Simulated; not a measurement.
Pd36C2H3: results and run times by method

The system is a slab of composition Pd36C2H3. A run at the r²SCAN level (41 atoms, 4×4×1 k mesh) took 15 s, on one NVIDIA H100 GPU and 4 threads of an AMD EPYC 7R13 (Zen 3). Every run below took under a minute.

Cell: 41 atoms, edges of 8.252, 8.252 and 23.238 Å, angles of 90°, 90° and 60°. Single points with forces, computed with an electronic-structure code. Settings: a 4×4×1 k mesh; no spin polarisation. Hardware for each run: one NVIDIA H100 GPU and 4 threads of an AMD EPYC 7R13 (Zen 3).

Method         Basis        Gap (eV)  Largest force (eV/Å)  Wall time
PBE            PAW, 420 eV  none      0.338                 11 s
revPBE-D3(BJ)  PAW, 420 eV  none      0.388                 11 s
r²SCAN         PAW, 500 eV  none      0.244                 15 s

No ratio to PBE is drawn for r²SCAN, since the runs differ in settings.

Times are wall-clock times, each measured once on a host shared with other jobs, which makes it rough. Other jobs may have used the GPU too. The program was a development build of December 2026, and later builds may differ in speed. The results hold for the settings shown, and need not be converged.
